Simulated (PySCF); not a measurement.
# How long does PBE0 take for C5H7FSe?

C5H7FSe (SMILES FCC1C=C[Se]C1) has 14 atoms, and is taken here as neutral and with spin multiplicity 1. A TDDFT calculation at the PBE0/def2-SVPD level (220 basis functions) took 34 s in PySCF, on 1 thread of an Intel Xeon Platinum 8488C (Sapphire Rapids).

Neighbour distances: C–Se 1.89 to 1.98 Å, C–F 1.37 Å, C–C 1.33 to 1.53 Å, C–H 1.08 to 1.10 Å. TDDFT calculations with polarisability, run with PySCF 2.14.0 (with in-house routines). Settings: def2-SVPD (220 functions); density fitting. Each one ran with 1 thread of an Intel Xeon Platinum 8488C (Sapphire Rapids).

| Method | Lowest singlet excitation (eV) | HOMO–LUMO gap (eV) | Wall time | Notes |
| --- | --- | --- | --- | --- |
| OPBE | 4.02 | 3.82 | 40 s | 6 singlets and 2 triplets |
| PBE0 | 4.20 | 5.67 | 34 s | 6 singlets and 2 triplets |
| WP04 | 4.27 | 4.93 | 31 s | 1 singlet and 5 triplets; continuum solvent, dichloromethane |

No ratio to OPBE is drawn for PBE0 or WP04, since the runs differ in settings.

Each time is the wall time of a single run on a host shared with other jobs, which makes it rough. Results belong to these settings; their convergence is not shown here.
